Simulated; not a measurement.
# CuSe6: results and run times by method

CuSe6 has 7 atoms, and is taken here as neutral and with spin multiplicity 2. A run at the RPA@PBE/def2-SVP level (223 basis functions) took 20 s, on 4 threads of an Arm Neoverse V2, building on an earlier run. Every run below took under a minute.

Neighbour distances: Se–Se 2.32 to 2.44 Å, Cu–Se 2.26 to 2.46 Å. Single points, computed with an electronic-structure code. Settings: unrestricted; no search from other starts. Each one ran with 4 threads of an Arm Neoverse V2.

| Method | Basis | Energy (hartree) | Correlation energy (hartree) | Dipole (D) | Wall time | Notes |
| --- | --- | --- | --- | --- | --- | --- |
| PBE-D4 | def2-SVP (223 functions) | −16045.66210 | – | – | 11 s | started from an earlier run |
| r²SCAN-D4 | def2-SVP (223 functions) | −16047.99897 | – | 0.65 | 28 s | started from an earlier run; also forces |
| HF | 6-31G (189 functions) | −16035.61459 | – | – | 40 s |  |
| B3LYP-D4 | 6-31G (189 functions) | −16047.72298 | – | – | 24 s |  |
| LC-ωPBE | def2-SVP (223 functions) | −16045.76088 | – | – | 42 s | started from an earlier run |
| PBE0-D4 | def2-SVP (223 functions) | −16046.08763 | – | – | 27 s | started from an earlier run |
| MP2 | def2-SVP (223 functions) | −16037.73796 | −1.63757 | – | 58 s | 63 frozen orbitals; started from an earlier run |
| RPA@PBE | def2-SVP (223 functions) | −16038.34826 | −2.41793 | – | 20 s | 63 frozen orbitals; started from an earlier run |

At the same numerical settings on the same kind of machine, B3LYP-D4/6-31G took about 0.61 times as long as HF/6-31G. A ratio under one can come from fewer iterations or a quieter host. No ratio to HF/6-31G is drawn for the other higher levels, since the runs differ in settings.

The RPA@PBE/def2-SVP run was launched with `dft run in.yaml --threads 4 --pin off --events-out ev --progress --plain --max-ram 6963MiB`.

Each time is the wall time of a single run on a host shared with other jobs, which makes it rough. The times of the program are those of a development build of December 2026. The results hold for the settings shown, and need not be converged.
